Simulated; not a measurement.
# In32As33 at 2 levels of theory: results, times and hardware

The system is a supercell of composition In32As33 with a charge of −2 per cell. A run at the HSE06 level (65 atoms, 1×1×1 shifted k mesh) finished in 2.9 min, on one NVIDIA GB300 GPU and 8 threads of an Arm Neoverse V2.

Cell: 65 atoms, edges of 12.175 Å, angles of 90°, 27.76 Å³ per atom. Single point with forces, populations and analysis of states, run with an electronic-structure code. Settings: plane waves to 420 eV with PAW; a 1×1×1 shifted k mesh; spin-polarised; symmetry off. HSE06 took 2.9 min on one NVIDIA GB300 GPU and 8 threads of an Arm Neoverse V2. Result: largest force 0.260 eV/Å.

At one k point in this cell, the results of HSE06 may be off.

Starting cell: 65 atoms, edges of 12.175 Å, angles of 90°, 27.76 Å³ per atom. Its atoms' positions may differ from those above. Relaxation of the atoms, computed with an electronic-structure code. Further output: populations. Settings: plane waves to 420 eV with PAW; a 1×1×1 shifted k mesh; spin-polarised; symmetry off. PBEsol took 18 s on one NVIDIA GB200 GPU and 8 threads of an Arm Neoverse V2. Result: gap 0.05 eV, net moment 0.84 μB.

The HSE06 run was launched with `dft run in.yaml --threads 8 --pin off --max-ram 118750MiB --runs-dir r --events-out ev --progress --plain --backend cuda --devices 0,`.

Times are wall-clock times, each measured once on a shared host, where other jobs can slow it. Other jobs may have used the GPU too. The times of the program are those of a development build of December 2026. With spin, its times can include a search for a lower state. Gaps lie between the cell's highest filled and lowest empty level on the k mesh. Results belong to these settings; their convergence is not shown here.
